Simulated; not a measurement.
# How long does CCSD(T) take for GaSi3H7?

GaSi3H7 (SMILES [SiH2]1[SiH2][GaH][SiH2]1) has 11 atoms, and is taken here as neutral and with spin multiplicity 1. A run at the CCSD(T)/def2-TZVPP level (272 basis functions) took 3.0 min, on 4 threads of an Arm Neoverse V2. Every run below took under five minutes.

Neighbour distances: Ga–Si 2.43 Å, Si–Si 2.35 Å, Ga–H 1.57 Å, Si–H 1.49 Å. Single points, run with an electronic-structure code. Hardware for each run: 4 threads of an Arm Neoverse V2.

| Method | Basis | Energy (hartree) | Correlation energy (hartree) | HOMO–LUMO gap (eV) | Dipole (D) | Wall time | Notes |
| --- | --- | --- | --- | --- | --- | --- | --- |
| LDA | def2-TZVPP (272 functions) | −2790.99146 | – | 2.43 | – | 1.7 s |  |
| revPBE-D4 | def2-TZVPP (272 functions) | −2797.26069 | – | 2.57 | – | 2.8 s |  |
| B97M-V | def2-TZVPP (272 functions) | −2796.96562 | – | 2.76 | – | 13 s |  |
| r²SCAN-D4 | def2-TZVPP (272 functions) | −2797.46036 | – | 2.86 | 0.59 | 7.0 s | also forces |
| BHLYP-D4 | def2-TZVPP (272 functions) | −2797.53374 | – | 5.74 | – | 5.0 s |  |
| HSE06-D4 | def2-TZVPP (272 functions) | −2796.91883 | – | 3.43 | – | 5.5 s |  |
| PBE0-D4 | def2-TZVPP (272 functions) | −2796.94041 | – | 4.18 | – | 4.9 s |  |
| PBE-QIDH | def2-TZVPP (272 functions) | −2796.33027 | – | – | – | 8.5 s | 24 frozen orbitals |
| MP2 | def2-QZVPP (509 functions) | −2795.06315 | −0.87259 | – | – | 29 s | 24 frozen orbitals |
| RPA@PBE | def2-TZVPP (272 functions) | −2795.14150 | −1.09728 | – | – | 6.0 s | 24 frozen orbitals |
| CCSD(T) | def2-TZVPP (272 functions) | −2794.81026 | −0.68569 | – | – | 3.0 min | 24 frozen orbitals |

On like hardware and at like settings, PBE-QIDH/def2-TZVPP took about 5.0 times as long as LDA/def2-TZVPP, RPA@PBE/def2-TZVPP about 3.5 times and CCSD(T)/def2-TZVPP about 110 times. No ratio to LDA/def2-TZVPP is drawn for r²SCAN-D4/def2-TZVPP or MP2/def2-QZVPP, since the runs differ in settings.

The CCSD(T)/def2-TZVPP run was launched with `dft run in.yaml --threads 4 --pin off --events-out ev --progress --plain --max-ram 10444MiB`.

Times are wall-clock times, each measured once on a host shared with other jobs, which makes it rough. The times of the program are those of a development build of December 2026. Unless noted, its times include a search for a lower state from other starts. Results belong to these settings; their convergence is not shown here.
